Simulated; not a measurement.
# Timings for Mg6O6: PBE, PBE0 and more

Mg6O6 has 12 atoms, and is taken here as neutral and with spin multiplicity 1. A run at the PBE0-D4/def2-TZVP level (378 basis functions) finished in 11 s, on 4 threads of an AMD EPYC 9R45 (Zen 5). Every run below took under a minute.

Neighbour distances: Mg–Mg 2.64 to 2.78 Å, Mg–O 1.86 to 2.24 Å, O–O 1.59 Å. Single points, computed with an electronic-structure code. Settings: no search from other starts. Each one ran with 4 threads of an AMD EPYC 9R45 (Zen 5).

| Method | Basis | Energy (hartree) | HOMO–LUMO gap (eV) | Wall time | Notes |
| --- | --- | --- | --- | --- | --- |
| PBE-D4 | def2-TZVP (378 functions) | −1651.22510 | 0.55 | 3.3 s | started from an earlier run |
| r²SCAN-D4 | def2-TZVP (378 functions) | −1652.05662 | 0.76 | 6.0 s | started from an earlier run |
| PBE0-D4 | def2-TZVP (378 functions) | −1651.28860 | 1.54 | 11 s |  |
| B2PLYP | 6-31G (132 functions) | −1650.85469 | – | 6.5 s | 12 frozen orbitals; also forces |

No ratio to PBE-D4/def2-TZVP is drawn for r²SCAN-D4/def2-TZVP, PBE0-D4/def2-TZVP or B2PLYP/6-31G, because of different settings or a start from an earlier run.

The PBE0-D4/def2-TZVP run was launched with `dft run in.yaml --threads 4 --pin off --events-out ev --progress --plain --max-ram 6963MiB`.

Each time is the wall time of a single run on a shared host, where other jobs can slow it. The times of the program are those of a development build of December 2026. The results hold for the settings shown, and need not be converged.
